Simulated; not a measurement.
# C3H11AlO2: results and run times by method

C3H11AlO2 (SMILES C[O][Al-]([CH3])([CH3])[OH2+]) has 17 atoms, and is taken here as neutral and with spin multiplicity 1. A run at the CCSD(T)/def2-SVP level (143 basis functions) finished in 21 s, on 4 threads of an Arm Neoverse V2. Every run below took under a minute.

Neighbour distances include: Al–O 1.75 to 2.01 Å, Al–C 1.96 Å, C–O 1.39 Å, O–H 0.96 to 0.98 Å. Single points, run with an electronic-structure code. Each one ran with 4 threads of an Arm Neoverse V2.

| Method | Basis | Energy (hartree) | Correlation energy (hartree) | HOMO–LUMO gap (eV) | Dipole (D) | Wall time | Notes |
| --- | --- | --- | --- | --- | --- | --- | --- |
| BLYP-D4 | def2-TZVPP (351 functions) | −513.94712 | – | 4.56 | – | 3.2 s |  |
| revPBE-D4 | def2-TZVPP (351 functions) | −513.91010 | – | 4.72 | – | 3.1 s |  |
| B97M-V | def2-TZVPP (351 functions) | −513.92402 | – | 5.30 | – | 15 s |  |
| r²SCAN-D4 | def2-TZVPP (351 functions) | −513.85213 | – | 5.66 | 2.59 | 7.0 s | also forces |
| HSE06-D4 | def2-TZVPP (351 functions) | −513.58443 | – | 6.17 | – | 5.5 s |  |
| PBE0-D4 | def2-TZVPP (351 functions) | −513.60604 | – | 6.94 | – | 4.8 s |  |
| r²SCANh-D4 | def2-TZVPP (351 functions) | −513.83735 | – | 6.43 | – | 8.0 s |  |
| PBE-QIDH | def2-TZVPP (351 functions) | −513.47803 | – | – | – | 10 s | 10 frozen orbitals |
| MP2 | def2-TZVPP (351 functions) | −512.97594 | −1.11998 | – | – | 6.5 s | 10 frozen orbitals |
| RPA@PBE | def2-TZVPP (351 functions) | −513.62839 | −1.83700 | – | – | 12 s | 10 frozen orbitals |
| CCSD(T) | def2-SVP (143 functions) | −512.43440 | −0.98164 | – | – | 21 s | 10 frozen orbitals |

On like hardware and at like settings, PBE-QIDH/def2-TZVPP took about 3.2 times as long as BLYP-D4/def2-TZVPP, MP2/def2-TZVPP about 2.1 times and RPA@PBE/def2-TZVPP about 3.6 times. No ratio to BLYP-D4/def2-TZVPP is drawn for r²SCAN-D4/def2-TZVPP or CCSD(T)/def2-SVP, since the runs differ in settings.

The CCSD(T)/def2-SVP run was launched with `dft run in.yaml --threads 4 --pin off --events-out ev --progress --plain --max-ram 11315MiB`.

Times are wall-clock times, each measured once on a shared host, where other jobs can slow it. The program was a development build of December 2026, and later builds may differ in speed. Unless noted, its times include a search for a lower state from other starts. Results belong to these settings; their convergence is not shown here.
